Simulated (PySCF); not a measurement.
# How long does PBE0 take for C4H7O?

C4H7O (SMILES CCC[C-]=O) has 12 atoms, and is taken here with a charge of −1 and with spin multiplicity 1. A run at the PBE0-D3(BJ)/ma-def2-TZVP level (217 basis functions) needed 11 s in PySCF, on 1 thread of an Arm Neoverse V1.

Neighbour distances: C–O 1.23 Å, C–C 1.52 to 1.57 Å, C–H 1.10 to 1.11 Å. Single points, run with PySCF 2.14.0 (with in-house routines). Settings: ma-def2-TZVP (217 functions); density fitting. Each run used 1 thread of an Arm Neoverse V1.
- OPBE: 27 s; energy −231.79934 hartree, HOMO–LUMO gap 0.51 eV
- M06-L: 47 s; energy −231.86485 hartree, HOMO–LUMO gap 0.73 eV
- PBE0-D3(BJ): 11 s; energy −231.63670 hartree, HOMO–LUMO gap 1.94 eV

On like hardware and at like settings, PBE0-D3(BJ) took about 0.38 times as long as OPBE. A ratio under one can come from fewer iterations or a quieter host. No ratio to OPBE is drawn for M06-L, since the runs differ in settings. The highest filled level lies above zero in at least one run, where the extra charge is then held only by the finite basis.

Each time is the wall time of a single run on a host shared with other jobs, which makes it rough. Results belong to these settings; their convergence is not shown here.
